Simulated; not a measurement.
C2H6F2Hf at 3 levels of theory: results, times and hardware

C2H6F2Hf (SMILES [CH3][Hf]([CH3])([F])[F]) has 11 atoms, and is taken here as neutral and with spin multiplicity 3, which need not be its ground state. A run at the CCSD(T)/def2-SVP level (118 basis functions) took 1.9 min, on 2 threads of an Arm Neoverse V2.

Neighbour distances: Hf–F 1.93 Å, Hf–C 2.21 to 2.94 Å, C–H 1.09 to 1.11 Å. Single points, computed with an electronic-structure code. Settings: unrestricted; core potential. Each one ran with 2 threads of an Arm Neoverse V2.

Method   Basis                       Energy (hartree)  Correlation energy (hartree)  Wall time  Notes
MP2      def2-TZVPP (264 functions)  −326.95056        −1.14504                      15 s       4 frozen orbitals
CCSD(T)  def2-SVP (118 functions)    −326.36380        −0.91725                      1.9 min    4 frozen orbitals

No ratio is drawn from the two times, since the runs differ in settings.

Another geometry was used too. Neighbour distances: Hf–F 1.91 Å, Hf–C 2.20 Å, C–H 1.10 to 1.11 Å. Single point, run with an electronic-structure code. Settings: def2-TZVPD (251 functions); unrestricted; core potential. PBE0 took 20 s on 2 threads of an Arm Neoverse V2. Result: energy −327.34757 hartree.

The CCSD(T)/def2-SVP run was launched with:
    dft run input.yaml --threads 2 --pin off --max-ram 5220MiB --events-out events.jsonl --progress --plain --runs-dir runs

Each time is the wall time of a single run on a shared host, where other jobs can slow it. The times of the program are those of a development build of December 2026. Unless noted, its times include a search for a lower state from other starts. Results belong to these settings; their convergence is not shown here.
